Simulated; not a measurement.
# What r²SCAN and CCSD(T) cost for C4H2FN3

C4H2FN3 (SMILES N#Cc1c[nH]c(F)n1) has 10 atoms, and is taken here as neutral and with spin multiplicity 1. A run at the CCSD(T)/def2-SVP level (122 basis functions) finished in 40 s, on 2 threads of an Intel Xeon at 2.7 GHz. Every run below took under a minute.

Neighbour distances include: C–F 1.31 Å, C–N 1.16 to 1.39 Å, C–C 1.38 to 1.43 Å, N–H 1.01 Å. Single points, computed with an electronic-structure code. Each run used 2 threads of an Intel Xeon at 2.7 GHz.

| Method | Basis | Energy (hartree) | Correlation energy (hartree) | Wall time | Notes |
| --- | --- | --- | --- | --- | --- |
| MP2 | def2-TZVPP (276 functions) | −416.99690 | −1.43740 | 21 s | 8 frozen orbitals |
| CCSD(T) | def2-SVP (122 functions) | −416.30222 | −1.22744 | 40 s | 8 frozen orbitals |

No ratio is drawn from the two times, since the runs differ in settings.

Another geometry was used too. Neighbour distances include: C–F 1.32 Å, C–N 1.15 to 1.37 Å, C–C 1.37 to 1.41 Å, N–H 1.01 Å. Single point, computed with an electronic-structure code. Settings: def2-SVP (122 functions); no search from other starts. r²SCAN-D4 took 2.6 s on 2 threads of an Intel Xeon at 2.7 GHz. Result: energy −417.17004 hartree.

The CCSD(T)/def2-SVP run was launched with `dft run input.yaml --threads 2 --pin off --max-ram 4350MiB --events-out events.jsonl --progress --plain --runs-dir runs`.

Times are wall-clock times, each measured once on a host shared with other jobs, which makes it rough. The program was a development build of December 2026, and later builds may differ in speed. Unless noted, its times include a search for a lower state from other starts. Results belong to these settings; their convergence is not shown here.
